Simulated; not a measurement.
# GaSiNH4F: results and run times by method

GaSiNH4F has 8 atoms, and is taken here with a charge of +1 and with spin multiplicity 3, which need not be its ground state. A run at the PBE0/def2-TZVPD level (210 basis functions) needed 22 s, on 2 threads of an AMD EPYC 7R43 (Zen 3). Every run below took under a minute.

Neighbour distances: Si–F 1.66 Å, Si–N 1.77 Å, Si–H 1.47 Å, N–H 1.02 Å. No bond of normal length joins SiNH4F and Ga, which come within 2.49 Å. Single point, computed with an electronic-structure code. Settings: def2-TZVPD (210 functions); unrestricted. PBE0 took 22 s on 2 threads of an AMD EPYC 7R43 (Zen 3). Result: energy −2370.61062 hartree.

Another geometry was used too. Neighbour distances: Si–F 1.67 Å, Si–N 1.78 Å, Si–H 1.47 Å, N–H 1.03 Å. No bond of normal length joins SiNH4F and Ga, which come within 2.37 Å. Single point, computed with an electronic-structure code. Settings: def2-SVP (98 functions); unrestricted; no search from other starts. r²SCAN-D4 took 3.9 s on 2 threads of an AMD EPYC 7R43 (Zen 3). Result: energy −2370.50345 hartree.

The PBE0/def2-TZVPD run was launched with `dft run input.yaml --threads 2 --pin off --max-ram 4350MiB --events-out events.jsonl --progress --plain --runs-dir runs`.

Times are wall-clock times, each measured once on a host shared with other jobs, which makes it rough. The times of the program are those of a development build of December 2026. Unless noted, its times include a search for a lower state from other starts. The results hold for the settings shown, and need not be converged.
